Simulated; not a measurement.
How long does r²SCAN take for C4H11FSi?

C4H11FSi (SMILES CC(C)(F)C[SiH3]) has 17 atoms, and is taken here as neutral and with spin multiplicity 1. A run at the r²SCAN-D4/def2-SVP level (143 basis functions) finished in 3.6 s, on 2 threads of an Arm Neoverse V1. Every run below took under ten seconds.

Neighbour distances include: Si–C 1.90 Å, C–F 1.41 Å, C–C 1.52 Å, Si–H 1.46 Å. Single points, run with an electronic-structure code. Each one ran with 2 threads of an Arm Neoverse V1.

Method     Basis                     Energy (hartree)  Wall time  Notes
r²SCAN-D4  def2-SVP (143 functions)  −547.93074        3.6 s      no search from other starts
HF         STO-3G (45 functions)     −539.69555        0.30 s

No ratio is drawn from the two times, since the runs differ in settings.

The r²SCAN-D4/def2-SVP run was launched with:
    dft run input.yaml --threads 2 --pin off --max-ram 4350MiB --events-out events.jsonl --progress --plain --runs-dir runs

Each time is the wall time of a single run on a host shared with other jobs, which makes it rough. The times of the program are those of a development build of December 2026. Unless noted, its times include a search for a lower state from other starts. The results hold for the settings shown, and need not be converged.
